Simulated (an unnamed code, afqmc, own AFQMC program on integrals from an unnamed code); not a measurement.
# Be2H2: results and run times by method

Be2H2 has 4 atoms, and is taken here with a charge of +1 and with spin multiplicity 2. A run at the CCSDT(Q)/cc-pVTZ level (88 basis functions) took 1.7 min in the unnamed code, on 1 thread of an Arm Neoverse V1.

Neighbour distances: Be–Be 2.11 Å, Be–H 1.35 Å. Single points, run with the unnamed code.

| Method | Basis | Energy (hartree) | Correlation energy (hartree) | Wall time | Hardware | Notes |
| --- | --- | --- | --- | --- | --- | --- |
| BLYP | cc-pVTZ (88 functions) | −30.26697 | – | 1.4 s | 1 thread, Arm Neoverse V1 | unrestricted |
| PBE | cc-pVTZ (88 functions) | −30.20129 | – | 1.3 s | 1 thread, Arm Neoverse V1 | unrestricted |
| r²SCAN | cc-pVTZ (88 functions) | −30.25136 | – | 2.4 s | 1 thread, Arm Neoverse V1 | unrestricted |
| HF | cc-pVTZ (88 functions) | −30.06906 | – | 0.30 s | 1 thread, Arm Neoverse V1 | unrestricted |
| B3LYP | cc-pVTZ (88 functions) | −30.29618 | – | 1.7 s | 1 thread, Arm Neoverse V1 | unrestricted |
| PBE0 | cc-pVTZ (88 functions) | −30.21493 | – | 1.3 s | 1 thread, Arm Neoverse V1 | unrestricted |
| ωB97M-V | cc-pVTZ (88 functions) | −30.24164 | – | 4.9 s | 1 thread, Arm Neoverse V1 | unrestricted |
| B2PLYP | cc-pVTZ (88 functions) | −30.23606 | – | 1.7 s | 1 thread, Arm Neoverse V1 | 2 frozen orbitals; unrestricted |
| MP2 | cc-pVDZ (38 functions) | −30.11982 | −0.05707 | 0.93 s | 1 thread, Arm Neoverse N1 | no frozen orbitals; unrestricted; also forces |
| RPA@PBE | cc-pVTZ (88 functions) | −30.24692 | −0.19952 | 2.6 s | 1 thread, Arm Neoverse V1 | 2 frozen orbitals; unrestricted |
| MRCISD+Q(5,4) | cc-pVDZ (38 functions) | −30.14024 | – | 0.54 s | 1 thread, Arm Neoverse V1 | frozen core; restricted open-shell |
| CCSD(T) | cc-pVTZ (88 functions) | −30.15549 | −0.08642 | 2.7 s | 1 thread, Arm Neoverse V1 | 2 frozen orbitals; unrestricted |
| CCSD(T) | def2-QZVPP (132 functions) | −30.15845 | −0.08798 | 9.0 s | 1 thread, Arm Neoverse V1 | 2 frozen orbitals; unrestricted |
| CCSDT | 6-31++G** (50 functions) | −30.13875 | −0.07649 | 95 s | 1 thread, Arm Neoverse N1 | 2 frozen orbitals; restricted open-shell; also forces |
| CCSDT(Q) | cc-pVTZ (88 functions) | −30.15592 | −0.08685 | 1.7 min | 1 thread, Arm Neoverse V1 | 2 frozen orbitals; unrestricted |
| full CI | cc-pVDZ (38 functions) | −30.14123 | – | 8.0 s | 1 thread, Arm Neoverse V1 | 2 frozen orbitals; restricted open-shell |

No ratio to PBE/cc-pVTZ is drawn for the higher levels, because of different hardware or settings or searches for a lower state. CCSDT(Q)/cc-pVTZ lies 0.43 millihartree below CCSD(T)/cc-pVTZ. The T1 diagnostic reaches 0.051, so coupled cluster is less dependable here than usual.

The geometry is the same as above. Single point, run with afqmc (an in-house AFQMC program). Settings: cc-pVDZ (38 functions); unrestricted; 5 correlated electrons; integrals made beforehand. AFQMC/HF (phaseless, with the HF trial state; statistical error 0.81 millihartree) result: energy −30.14469 hartree.

The CCSDT(Q)/cc-pVTZ run was launched with `dft run in.yaml --threads 1 --pin off --events-out ev --progress --plain --max-ram 2393MiB`.

Times are wall-clock times, each measured once on a shared host, where other jobs can slow it. The unnamed code was a development build of December 2026, and later builds may differ in speed. Unless noted, its times include a search for a lower state from other starts. The results hold for the settings shown, and need not be converged.
